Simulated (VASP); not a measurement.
CrTe2 at 3 levels of theory: results, times and hardware

The system is a crystal of composition CrTe2. A run at the r²SCAN+U level (3 atoms, 6×6×6 k mesh) finished in 13 min in VASP, with 1 MPI rank on an Intel Xeon Platinum 8488C (Sapphire Rapids).

Cell: 3 atoms, space group R-3m, edges of 6.467 Å, angles of 36°, 27.85 Å³ per atom. Single points with forces, stress and populations, run with VASP 6.6.1. Settings: spin-polarised.

Method    Basis                    k mesh  Gap (eV)  Pressure (GPa)  Largest force (eV/Å)  Net moment (μB)  Wall time  Hardware                                                 Notes
PBE       PAW (Cr_pv, Te), 500 eV  8×8×8   none      −1.8            0.184                 2.61             12 min     1 MPI rank, Intel Xeon Platinum 8481C (Sapphire Rapids)
PBEsol+U  PAW (Cr_pv, Te), 520 eV  6×6×6   –         2.4             0.466                 2.00             6.1 min    1 MPI rank, Intel Xeon Platinum 8259CL (Cascade Lake)    U = 7 eV on Cr; total moment held
r²SCAN+U  PAW (Cr_pv, Te), 550 eV  6×6×6   none      −0.2            0.085                 2.81             13 min     1 MPI rank, Intel Xeon Platinum 8488C (Sapphire Rapids)  U = 1 eV on Cr

No ratio to PBE is drawn for r²SCAN+U, since the runs differ in hardware and settings. The time of r²SCAN+U includes a first step with PBE, which took 2.9 min.

Each step of the r²SCAN+U run was launched with:
    mpirun -np 1 vasp_std > vasp.out

Each time is the wall time of a single run on a shared host, where other jobs can slow it. The results hold for the settings shown, and need not be converged.
